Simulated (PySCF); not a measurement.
# How long does HSE06 take for C6H16N?

C6H16N (SMILES CCC[NH+](C)CC) has 23 atoms, and is taken here with a charge of +1 and with spin multiplicity 1. An NMR calculation at the HSE06/pcSseg-1 level (199 basis functions) finished in 65 s in PySCF, on 1 thread of an Arm Neoverse V1.

Neighbour distances: C–N 1.47 to 1.49 Å, C–C 1.52 to 1.53 Å, N–H 1.03 Å, C–H 1.09 Å. NMR calculations, run with PySCF 2.14.0 (with in-house routines). Settings: pcSseg-1 (199 functions); density fitting. Hardware for each run: 1 thread of an Arm Neoverse V1.

| Method | Mean C shielding (ppm) | Mean H shielding (ppm) | HOMO–LUMO gap (eV) | Wall time | Notes |
| --- | --- | --- | --- | --- | --- |
| HSE06 | 150.4 | 29.33 | 9.24 | 65 s | also field gradients |
| PBE0 | 151.2 | 29.32 | 10.03 | 29 s |  |

No ratio is drawn from the two times, since the runs differ in settings.

Times are wall-clock times, each measured once on a shared host, where other jobs can slow it. The results hold for the settings shown, and need not be converged.
